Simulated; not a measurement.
# TiNH2Br3 at 3 levels of theory: results, times and hardware

TiNH2Br3 has 7 atoms, and is taken here as neutral and with spin multiplicity 1. A run at the CCSD(T)/def2-SVP level (151 basis functions) finished in 2.5 min, on 2 threads of an Arm Neoverse V2.

Neighbour distances: Ti–Br 2.37 to 2.70 Å, Ti–N 1.63 Å, Br–H 1.49 Å, N–H 1.02 Å. Single points, computed with an electronic-structure code. Hardware for each run: 2 threads of an Arm Neoverse V2.
- MP2 (def2-TZVPP, 267 functions; 33 frozen orbitals): 35 s; energy −8622.94779 hartree, correlation energy −1.53077 hartree
- CCSD(T) (def2-SVP, 151 functions; 33 frozen orbitals): 2.5 min; energy −8621.53885 hartree, correlation energy −1.25696 hartree

No cost ratio is given, since the runs differ in settings.

Another geometry was used too. Neighbour distances: Ti–Br 2.37 to 2.81 Å, Ti–N 1.67 Å, Br–H 1.41 Å, N–H 1.02 Å. Single point, run with an electronic-structure code. Settings: def2-SVP (151 functions); no search from other starts. r²SCAN-D4 took 6.3 s on 2 threads of an Arm Neoverse V2. Result: energy −8626.88894 hartree, HOMO–LUMO gap 2.77 eV.

The CCSD(T)/def2-SVP run was launched with `dft run input.yaml --threads 2 --pin off --max-ram 6090MiB --events-out events.jsonl --progress --plain --runs-dir runs`.

Times are wall-clock times, each measured once on a host shared with other jobs, which makes it rough. The program was a development build of December 2026, and later builds may differ in speed. Unless noted, its times include a search for a lower state from other starts. Results belong to these settings; their convergence is not shown here.
